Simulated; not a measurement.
# The cost of calculations on C2H9ClSi2

C2H9ClSi2 (SMILES C[SiH](Cl)C[SiH3]) has 14 atoms, and is taken here as neutral and with spin multiplicity 1. A run at the CCSD(T)/def2-SVP level (127 basis functions) needed 16 s, on 2 threads of an Arm Neoverse V1. Every run below took under a minute.

Neighbour distances: Si–Cl 2.10 Å, Si–C 1.87 to 1.89 Å, Si–H 1.49 Å, C–H 1.10 to 1.11 Å. Single points, computed with an electronic-structure code. Each run used 2 threads of an Arm Neoverse V1.
- PBE0 (def2-SVPD, 187 functions; also forces): 8.4 s; energy −1120.01592 hartree, HOMO–LUMO gap 8.83 eV, dipole 2.32 D
- MP2 (def2-TZVPP, 314 functions; 17 frozen orbitals): 12 s; energy −1119.28400 hartree, correlation energy −0.79775 hartree
- CCSD(T) (def2-SVP, 127 functions; 17 frozen orbitals): 16 s; energy −1118.75094 hartree, correlation energy −0.71743 hartree

No ratio to PBE0/def2-SVPD is drawn for MP2/def2-TZVPP or CCSD(T)/def2-SVP, since the runs differ in settings.

Another geometry was used too. Neighbour distances: Si–Cl 2.03 Å, Si–C 1.90 to 1.91 Å, Si–H 1.46 to 1.47 Å, C–H 1.09 Å. Single point, run with an electronic-structure code. Settings: def2-SVP (127 functions); no search from other starts. r²SCAN-D4 took 3.0 s on 2 threads of an Arm Neoverse V1. Result: energy −1120.36441 hartree.

The CCSD(T)/def2-SVP run was launched with `dft run input.yaml --threads 2 --pin off --max-ram 4350MiB --events-out events.jsonl --progress --plain --runs-dir runs`.

Times are wall-clock times, each measured once on a shared host, where other jobs can slow it. The times of the program are those of a development build of December 2026. Unless noted, its times include a search for a lower state from other starts. The results hold for the settings shown, and need not be converged.
